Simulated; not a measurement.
# How long does CCSD(T) take for BSi2NH7Br?

BSi2NH7Br has 12 atoms, and is taken here as neutral and with spin multiplicity 1. A run at the CCSD(T)/def2-SVP level (131 basis functions) needed 50 s, on 2 threads of an Intel Xeon at 2.5 GHz (Skylake/Cascade Lake). Every run below took under a minute.

Neighbour distances include: Si–Br 2.27 Å, Si–N 1.72 to 1.76 Å, B–Si 2.02 Å, Si–H 1.49 to 1.56 Å. Single points, run with an electronic-structure code. Each run used 2 threads of an Intel Xeon at 2.5 GHz (Skylake/Cascade Lake).
- MP2 (def2-TZVPP, 292 functions; 21 frozen orbitals): 34 s; energy −3234.46019 hartree, correlation energy −0.84890 hartree
- CCSD(T) (def2-SVP, 131 functions; 21 frozen orbitals): 50 s; energy −3233.75641 hartree, correlation energy −0.76847 hartree

No ratio is drawn from the two times, since the runs differ in settings.

Another geometry was used too. Neighbour distances include: Si–Br 2.27 Å, Si–N 1.73 to 1.74 Å, B–Si 1.94 Å, Si–H 1.46 Å. Single point, computed with an electronic-structure code. Settings: def2-SVP (131 functions); no search from other starts. r²SCAN-D4 took 7.8 s on 2 threads of an Intel Xeon at 2.5 GHz (Skylake/Cascade Lake). Result: energy −3236.32915 hartree, HOMO–LUMO gap 2.96 eV.

The CCSD(T)/def2-SVP run was launched with `dft run input.yaml --threads 2 --pin off --max-ram 5220MiB --events-out events.jsonl --progress --plain --runs-dir runs`.

Each time is the wall time of a single run on a shared host, where other jobs can slow it. The program was a development build of December 2026, and later builds may differ in speed. Unless noted, its times include a search for a lower state from other starts. The results hold for the settings shown, and need not be converged.
